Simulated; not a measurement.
# C5H14Si at 10 levels of theory: results, times and hardware

C5H14Si has 20 atoms, and is taken here as neutral and with spin multiplicity 1. A run at the CCSD(T)/def2-SVP level (158 basis functions) needed 52 s, on 4 threads of an Intel Xeon at 2.5 GHz, building on an earlier run.

Neighbour distances: Si–C 1.89 to 1.90 Å, C–C 1.53 to 1.54 Å, Si–H 1.51 Å, C–H 1.11 Å. Single points, computed with an electronic-structure code. Settings: no search from other starts.

| Method | Basis | Energy (hartree) | Correlation energy (hartree) | HOMO–LUMO gap (eV) | Wall time | Hardware | Notes |
| --- | --- | --- | --- | --- | --- | --- | --- |
| LDA | def2-TZVP (276 functions) | −485.46220 | – | 6.90 | 4.1 s | 4 threads, Intel Xeon at 2.5 GHz | started from an earlier run |
| PBE-D4 | def2-TZVP (276 functions) | −488.11317 | – | 7.02 | 6.0 s | 4 threads, Intel Xeon at 2.5 GHz | started from an earlier run |
| r²SCAN-D4 | def2-TZVP (276 functions) | −488.39147 | – | 7.80 | 6.0 s | 4 threads, Arm Neoverse V1 | started from an earlier run |
| HF | STO-3G (48 functions) | −480.82740 | – | 22.84 | 0.61 s | 4 threads, Intel Xeon at 2.5 GHz |  |
| LC-ωPBE | def2-TZVP (276 functions) | −488.33917 | – | 13.81 | 9.0 s | 4 threads, Intel Xeon at 2.5 GHz | started from an earlier run |
| PBE0-D4 | def2-TZVP (276 functions) | −488.18398 | – | 9.06 | 9.0 s | 4 threads, Intel Xeon at 2.5 GHz | started from an earlier run |
| B2PLYP | def2-TZVP (276 functions) | −488.21100 | – | – | 16 s | 4 threads, Intel Xeon at 2.5 GHz | 10 frozen orbitals; started from an earlier run |
| MP2 | def2-TZVP (276 functions) | −487.49368 | −0.97831 | – | 15 s | 4 threads, Intel Xeon at 2.5 GHz | 10 frozen orbitals; started from an earlier run |
| RPA@PBE | def2-TZVP (276 functions) | −488.14743 | −1.69408 | – | 21 s | 4 threads, Intel Xeon at 2.5 GHz | 10 frozen orbitals; started from an earlier run |
| CCSD(T) | def2-SVP (158 functions) | −487.15656 | −0.95101 | – | 52 s | 4 threads, Intel Xeon at 2.5 GHz | 10 frozen orbitals; started from an earlier run |

No ratio to PBE-D4/def2-TZVP is drawn for the higher levels, because of different hardware or settings or a start from an earlier run.

The CCSD(T)/def2-SVP run was launched with `dft run in.yaml --threads 4 --pin off --events-out ev --progress --plain --max-ram 4787MiB`.

Times are wall-clock times, each measured once on a host shared with other jobs, which makes it rough. The times of the program are those of a development build of December 2026. The results hold for the settings shown, and need not be converged.
